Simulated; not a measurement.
# CsCNS: results and run times by method

The system is a crystal of composition CsCNS. A run at the r²SCAN level (16 atoms, 4×5×4 k mesh) took 4.2 min, on 1 thread of an Arm Neoverse N1. Every run below took under five minutes.

Cell: 16 atoms, space group Pnma, edges of 8.129, 6.440 and 8.510 Å, angles of 90°, 27.84 Å³ per atom. Single points with forces, stress, populations and field gradients, run with an electronic-structure code. Settings: a 4×5×4 k mesh; no spin polarisation. Each one ran with 1 thread of an Arm Neoverse N1.
- PBE (plane waves to 420 eV with PAW): 2.2 min; gap 4.37 eV, pressure 0.2 GPa, largest force 0.472 eV/Å
- r²SCAN (plane waves to 500 eV with PAW): 4.2 min; gap 4.79 eV, pressure −1.2 GPa, largest force 1.154 eV/Å

No cost ratio is given, since the runs differ in settings.

The r²SCAN run was launched with `dft run input.yaml --threads 1 --pin off --max-ram 2560MiB --backend cpu --events-out ev --progress --plain --runs-dir out`.

Times are wall-clock times, each measured once on a host shared with other jobs, which makes it rough. The program was a development build of December 2026, and later builds may differ in speed. Gaps are read on the k mesh, which can miss the band edges. The results hold for the settings shown, and need not be converged.
